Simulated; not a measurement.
C2H9NOSi2 at 2 levels of theory: results, times and hardware

C2H9NOSi2 (SMILES C=C[SiH2]N[SiH2]O) has 15 atoms, and is taken here as neutral and with spin multiplicity 3, which need not be its ground state. A run at the r²SCANh-D3(BJ)/aug-cc-pVDZ level (227 basis functions) took 2.1 min, on 2 threads of an AMD EPYC 7R13 (Zen 3).

Neighbour distances include: Si–O 1.65 Å, Si–N 1.72 to 1.73 Å, Si–C 1.86 Å, C–C 1.33 Å. Single point with forces, run with an electronic-structure code. Settings: cc-pVTZ-DK (314 functions); restricted open-shell. B97M-V took 28 s on one NVIDIA H100 GPU and 2 threads of an AMD EPYC 7R13 (Zen 3). Result: energy −791.74349 hartree, dipole 1.64 D.

Another geometry was used too. Neighbour distances include: Si–O 1.95 Å, Si–N 1.47 to 1.94 Å, Si–C 2.19 Å, C–C 0.97 Å. No bond of normal length joins C2H7NOSi2, H and H, which come within 1.34 Å. The geometry need not be a minimum. Single point with forces, run with an electronic-structure code. Settings: aug-cc-pVDZ (227 functions); unrestricted. r²SCANh-D3(BJ) took 2.1 min on 2 threads of an AMD EPYC 7R13 (Zen 3). Result: energy −789.79851 hartree, dipole 3.26 D.

The r²SCANh-D3(BJ)/aug-cc-pVDZ run was launched with:
    dft run in.yaml --threads 2 --pin off --events-out ev --progress --plain --max-ram 32768MiB --backend cpu

Each time is the wall time of a single run on a host shared with other jobs, which makes it rough. Other jobs may have used the GPU too. The program was a development build of December 2026, and later builds may differ in speed. Unless noted, its times include a search for a lower state from other starts. Results belong to these settings; their convergence is not shown here.
